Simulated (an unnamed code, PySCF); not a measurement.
# How long does CCSD(T) take for C5H3FO2?

C5H3FO2 (SMILES O=Cc1ccc(F)o1) has 11 atoms, and is taken here as neutral and with spin multiplicity 1. A run at the CCSD(T)/def2-SVP level (127 basis functions) took 48 s in the unnamed code, on 2 threads of an Arm Neoverse V2.

Neighbour distances: C–F 1.30 Å, C–O 1.21 to 1.38 Å, C–C 1.37 to 1.45 Å, C–H 1.09 to 1.12 Å. Single points, run with the unnamed code. Hardware for each run: 2 threads of an Arm Neoverse V2.
- MP2 (def2-TZVPP, 290 functions; 8 frozen orbitals): 14 s; energy −441.85685 hartree, correlation energy −1.47747 hartree
- CCSD(T) (def2-SVP, 127 functions; 8 frozen orbitals): 48 s; energy −441.11123 hartree, correlation energy −1.25329 hartree

No ratio is drawn from the two times, since the runs differ in settings.

Another geometry was used too. Neighbour distances: C–F 1.32 Å, C–O 1.21 to 1.37 Å, C–C 1.36 to 1.45 Å, C–H 1.07 to 1.11 Å. NMR calculation with field gradients, run with PySCF 2.14.0 (with in-house routines). Settings: pcSseg-1 (151 functions); density fitting; PBE0. Result: mean C shielding 42.7 ppm, mean H shielding 23.89 ppm, HOMO–LUMO gap 5.38 eV.

Another geometry was used too. Neighbour distances: C–F 1.32 Å, C–O 1.20 to 1.36 Å, C–C 1.37 to 1.45 Å, C–H 1.07 to 1.11 Å. Single point, run with the unnamed code. Settings: def2-SVP (127 functions); no search from other starts. r²SCAN-D4 took 3.6 s on 2 threads of an Arm Neoverse V2. Result: energy −442.03116 hartree, HOMO–LUMO gap 3.65 eV.

The CCSD(T)/def2-SVP run was launched with `dft run input.yaml --threads 2 --pin off --max-ram 5220MiB --events-out events.jsonl --progress --plain --runs-dir runs`.

Each time is the wall time of a single run on a shared host, where other jobs can slow it. The times of the unnamed code are those of a development build of December 2026. Unless noted, its times include a search for a lower state from other starts. Results belong to these settings; their convergence is not shown here.
